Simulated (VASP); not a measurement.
A run of VASP 6.6.1 is set up as follows.

INCAR

```
ALGO = Normal
EDIFF = 1E-8
ENCUT = 600
IBRION = 6
ISIF = 3
ISMEAR = 0
LASPH = True
LCHARG = True
LREAL = False
LWAVE = False
NBANDS = 60
NELM = 100
NFREE = 2
NSW = 1
POTIM = 0.015
PREC = Accurate
SIGMA = 0.02
```

The input KPOINTS:

```
k-points
0
Gamma
  1 1 1
```

The input POSCAR:

```
SrWO4
1.0
   -2.6844839279      2.6844839279      5.7867877368
    2.6844839279     -2.6844839279      5.7867877368
    2.6844839279      2.6844839279     -5.7867877368
Sr W O
2 2 8
Direct
    0.7500000000      0.2500000000      0.5000000000
    0.0000000000      0.0000000000      0.0000000000
    0.2500000000      0.7500000000      0.5000000000
    0.5000000000      0.5000000000      0.0000000000
    0.4371288532      0.8221437839      0.0953842289
    0.5721437839      0.9767595550      0.8850149307
    0.0917446243      0.6871288532      0.1149850693
    0.7267595550      0.3417446243      0.9046157711
    0.0232404450      0.9082553757      0.5953842289
    0.6582553757      0.5628711468      0.3850149307
    0.1778562161      0.2732404450      0.6149850693
    0.3128711468      0.4278562161      0.4046157711
```

Potentials or basis: VASP PAW LDA potentials, release 64 (Sr_sv, W_sv, O).

Launch:

```bash
$ cat potpaw_LDA.64/Sr_sv/POTCAR potpaw_LDA.64/W_sv/POTCAR potpaw_LDA.64/O/POTCAR > POTCAR
$ mpirun -np 1 vasp_std > vasp.out
```

Task: What does it give for the Voigt bulk modulus?

Result: 88 GPa.

Task: Predict the highest phonon frequency at Γ, LO-TO splitting left out.

Result: 951 cm⁻¹.

Phonon frequencies in cm⁻¹ (negative: imaginary):
```csv
q point,frequencies
"(0.000, 0.000, 0.000)",0 0 0 76 94 94 124 124 137 137 150 163 163 173 196 203 236 236 237 302 313 313 346 369 369 381 383 430 828 828 830 845 845 869 948 951
```

Note on the elastic constants: the pressures along x, y and z are 2.7, 2.7 and 2.1 GPa, from the first "in kB" line of OUTCAR. VASP's IBRION = 6 tables leave the pressure out of the nine constants of the upper-left block (C11, C12, …, C33). This is a convention, and it matters only for a stressed cell: the moduli and the test of stability need the slopes of stress against strain, which include it. So each of those nine had the mean of the pressures along its two axes added, and the others, such as C44, are unchanged. For a stress that isn't hydrostatic this is approximate, and the constants may still be off by about 0.55 GPa. That makes C11 139 GPa in place of 136, and the Voigt bulk modulus 88 GPa in place of 85.

Caveat: the k points lie up to 1.29 Å⁻¹ apart, too coarse for converged energies, forces and pressures; the cell is under stress, which shifts elastic constants.

Time and hardware: the LDA elastic-constant run behind this (12 atoms in its input) took 6.3 min (wall time) on one MPI rank of Intel Xeon 6975P-C (Granite Rapids). The host was shared with other jobs.
